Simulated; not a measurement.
# How long does CCSD(T) take for CHAlNaSi?

CHAlNaSi has 5 atoms, and is taken here with a charge of +1 and with spin multiplicity 1. A run at the CCSD(T)/def2-TZVPP level (161 basis functions) finished in 57 s, on 1 thread of an AMD EPYC (Zen 3). Every run below took under a minute.

Neighbour distances include: Na–Si 3.28 Å, Si–C 1.71 Å, Al–C 2.09 Å, Na–C 2.50 Å. Single points, computed with an electronic-structure code. Each one ran with 1 thread of an AMD EPYC (Zen 3).
- PBE0 (def2-TZVPD, 167 functions; also forces): 10 s; energy −732.29586 hartree, HOMO–LUMO gap 3.62 eV
- CCSD(T) (def2-TZVPP, 161 functions; 12 frozen orbitals): 57 s; energy −731.46746 hartree, correlation energy −0.53006 hartree

No ratio is drawn from the two times, since the runs differ in settings.

The CCSD(T)/def2-TZVPP run was launched with `dft run input.yaml --threads 1 --pin off --max-ram 2610MiB --events-out events.jsonl --progress --plain --runs-dir runs`.

Times are wall-clock times, each measured once on a host shared with other jobs, which makes it rough. The times of the program are those of a development build of December 2026. Unless noted, its times include a search for a lower state from other starts. The results hold for the settings shown, and need not be converged.
